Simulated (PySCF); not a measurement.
# What LC-ωPBE and PBE0 cost for C8H10

C8H10 (SMILES C#CC(C)C(C)C#C) has 18 atoms, and is taken here as neutral and with spin multiplicity 1. An NMR calculation at the PBE0/pcSseg-1 level (186 basis functions) took 18 s in PySCF, on 1 thread of an Arm Neoverse V2. Every run below took under a minute.

Neighbour distances: C–C 1.20 to 1.55 Å, C–H 1.05 to 1.10 Å. NMR calculations, run with PySCF 2.14.0 (with in-house routines). Settings: pcSseg-1 (186 functions); density fitting. Each run used 1 thread of an Arm Neoverse V2.

| Method | Mean C shielding (ppm) | Mean H shielding (ppm) | HOMO–LUMO gap (eV) | Wall time | Notes |
| --- | --- | --- | --- | --- | --- |
| LC-ωPBE | 134.1 | 30.04 | 13.88 | 27 s | continuum solvent, water |
| PBE0 | 131.6 | 30.10 | 8.59 | 18 s |  |

No cost ratio is given, since the runs differ in settings.

Each time is the wall time of a single run on a shared host, where other jobs can slow it. The results hold for the settings shown, and need not be converged.
